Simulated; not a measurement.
# How long does r²SCAN take for C5H4F2O2?

C5H4F2O2 (SMILES O=CC1(F)OCC=C1F) has 13 atoms, and is taken here as neutral and with spin multiplicity 1. A run at the r²SCAN-D4/def2-SVP level (146 basis functions) took 1.5 s, on 4 threads of an Arm Neoverse V2. Every run below took under ten seconds.

Neighbour distances: C–F 1.33 to 1.40 Å, C–O 1.19 to 1.43 Å, C–C 1.32 to 1.53 Å, C–H 1.07 to 1.10 Å. Single points, computed with an electronic-structure code. Each one ran with 4 threads of an Arm Neoverse V2.
- r²SCAN-D4 (def2-SVP, 146 functions; no search from other starts): 1.5 s; energy −542.33331 hartree
- HF (STO-3G, 49 functions): 0.18 s; energy −533.05681 hartree

No ratio is drawn from the two times, since the runs differ in settings.

The r²SCAN-D4/def2-SVP run was launched with `dft run input.yaml --threads 4 --pin off --max-ram 7830MiB --events-out events.jsonl --progress --plain --runs-dir runs`.

Times are wall-clock times, each measured once on a shared host, where other jobs can slow it. The program was a development build of December 2026, and later builds may differ in speed. Unless noted, its times include a search for a lower state from other starts. Results belong to these settings; their convergence is not shown here.
